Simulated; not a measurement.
# Timings for C5H5N3: r²SCAN, CCSD(T) and more

C5H5N3 (SMILES Cc1n[nH]cc1C#N) has 13 atoms, and is taken here as neutral and with spin multiplicity 1. A run at the CCSD(T)/def2-SVP level (137 basis functions) needed 24 s, on 4 threads of an Arm Neoverse V2. Every run below took under a minute.

Neighbour distances include: N–N 1.33 Å, C–N 1.16 to 1.34 Å, C–C 1.39 to 1.49 Å, N–H 1.01 Å. Single points, computed with an electronic-structure code. Each run used 4 threads of an Arm Neoverse V2.

| Method | Basis | Energy (hartree) | Correlation energy (hartree) | Wall time | Notes |
| --- | --- | --- | --- | --- | --- |
| MP2 | def2-TZVPP (318 functions) | −357.08182 | −1.37850 | 6.9 s | 8 frozen orbitals |
| CCSD(T) | def2-SVP (137 functions) | −356.51644 | −1.21535 | 24 s | 8 frozen orbitals |

No ratio is drawn from the two times, since the runs differ in settings.

Another geometry was used too. Neighbour distances include: N–N 1.33 Å, C–N 1.15 to 1.34 Å, C–C 1.38 to 1.48 Å, N–H 1.01 Å. Single point, computed with an electronic-structure code. Settings: def2-SVP (137 functions); no search from other starts. r²SCAN-D4 took 1.6 s on 4 threads of an Arm Neoverse V2. Result: energy −357.30315 hartree.

The CCSD(T)/def2-SVP run was launched with `dft run input.yaml --threads 4 --pin off --max-ram 7830MiB --events-out events.jsonl --progress --plain --runs-dir runs`.

Times are wall-clock times, each measured once on a host shared with other jobs, which makes it rough. The program was a development build of December 2026, and later builds may differ in speed. Unless noted, its times include a search for a lower state from other starts. Results belong to these settings; their convergence is not shown here.
